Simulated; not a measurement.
# What PBE and HSE06 cost for PtAgO2

The system is a crystal of composition PtAgO2. A run at the HSE06 level (8 atoms, 4×6×4 k mesh) finished in 2.6 min, on 4 threads of an Arm Neoverse V2.

Cell: 8 atoms, space group P2/m, edges of 6.247, 3.090 and 6.357 Å, angles of 90°, 117.7° and 90°, 13.58 Å³ per atom. Single points with forces, stress and bands on a path, computed with an electronic-structure code. Settings: no spin polarisation. Each one ran with 4 threads of an Arm Neoverse V2.
- PBE (plane waves to 420 eV with PAW; 6×8×6 mesh): 11 s; gap 0.46 eV, pressure 5.0 GPa, largest force 0.191 eV/Å
- r²SCAN (plane waves to 500 eV with PAW; 6×8×6 mesh; also fields on a grid): 24 s; gap 0.73 eV, pressure 0.0 GPa, largest force 0.003 eV/Å
- HSE06 (plane waves to 420 eV with PAW; 4×6×4 mesh; also fields on a grid): 2.6 min; gap 1.71 eV, pressure −1.4 GPa, largest force 0.467 eV/Å
- PBE0 (plane waves to 420 eV with PAW; 4×6×4 mesh): 2.8 min; gap 2.43 eV, pressure −1.4 GPa, largest force 0.471 eV/Å

No ratio to PBE is drawn for r²SCAN, HSE06 or PBE0, since the runs differ in settings.

Starting cell: 8 atoms, space group P2/m, edges of 6.324, 3.129 and 6.422 Å, angles of 90°, 117.8° and 90°, 14.05 Å³ per atom. Relaxation of cell and atoms, run with an electronic-structure code. Settings: plane waves to 500 eV with PAW; a 4×8×4 k mesh; no spin polarisation. r²SCAN took 46 s on 4 threads of an Arm Neoverse V2. Result: relaxed volume 13.58 Å³/atom, gap 0.73 eV.

The HSE06 run was launched with `dft run input.yaml --threads 4 --pin off --max-ram 5529MiB --backend cpu --events-out ev --progress --plain --runs-dir out`.

Times are wall-clock times, each measured once on a shared host, where other jobs can slow it. The program was a development build of December 2026, and later builds may differ in speed. Gaps are read on the k mesh, which can miss the band edges. The results hold for the settings shown, and need not be converged.
